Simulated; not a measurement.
What LDA and CCSD(T) cost for CH6NOSb

CH6NOSb (SMILES [CH3][Sb]([NH2])[OH]) has 10 atoms, and is taken here as neutral and with spin multiplicity 1. A run at the CCSD(T)/def2-TZVPP level (227 basis functions) took 2.9 min, on 4 threads of an Arm Neoverse V1. Every run below took under five minutes.

Neighbour distances include: Sb–O 1.97 Å, Sb–N 2.01 Å, C–Sb 2.14 Å, O–H 0.96 Å. Single points, computed with an electronic-structure code. Settings: core potential. Each run used 4 threads of an Arm Neoverse V1.

Method     Basis                       Energy (hartree)  Correlation energy (hartree)  HOMO–LUMO gap (eV)  Dipole (D)  Wall time  Notes
LDA        def2-TZVPP (227 functions)  −410.30018        –                             4.64                –           1.1 s
BLYP-D4    def2-TZVPP (227 functions)  −411.96170        –                             4.60                –           1.9 s
B97M-V     def2-TZVPP (227 functions)  −412.01667        –                             5.07                –           7.0 s
r²SCAN-D4  def2-TZVPP (227 functions)  −412.05276        –                             5.18                1.82        4.3 s      also forces
BHLYP-D4   def2-TZVPP (227 functions)  −411.89048        –                             8.32                –           2.7 s
HSE06-D4   def2-TZVPP (227 functions)  −411.85390        –                             5.81                –           2.7 s
PBE0-D4    def2-TZVPP (227 functions)  −411.86497        –                             6.57                –           2.5 s
B2PLYP     def2-TZVPP (227 functions)  −411.71009        –                             –                   –           4.9 s      7 frozen orbitals
MP2        def2-QZVPP (433 functions)  −411.32307        −1.28320                      –                   –           18 s       7 frozen orbitals
RPA@PBE    def2-TZVPP (227 functions)  −411.48235        −1.50911                      –                   –           5.5 s      7 frozen orbitals
CCSD(T)    def2-TZVPP (227 functions)  −411.07154        −1.04395                      –                   –           2.9 min    7 frozen orbitals

On like hardware and at like settings, B2PLYP/def2-TZVPP took about 4.3 times as long as LDA/def2-TZVPP, RPA@PBE/def2-TZVPP about 4.8 times and CCSD(T)/def2-TZVPP about 150 times. No ratio to LDA/def2-TZVPP is drawn for r²SCAN-D4/def2-TZVPP or MP2/def2-QZVPP, since the runs differ in settings.

The CCSD(T)/def2-TZVPP run was launched with:
    dft run in.yaml --threads 4 --pin off --events-out ev --progress --plain --max-ram 10444MiB

Times are wall-clock times, each measured once on a host shared with other jobs, which makes it rough. The program was a development build of December 2026, and later builds may differ in speed. Unless noted, its times include a search for a lower state from other starts. Results belong to these settings; their convergence is not shown here.
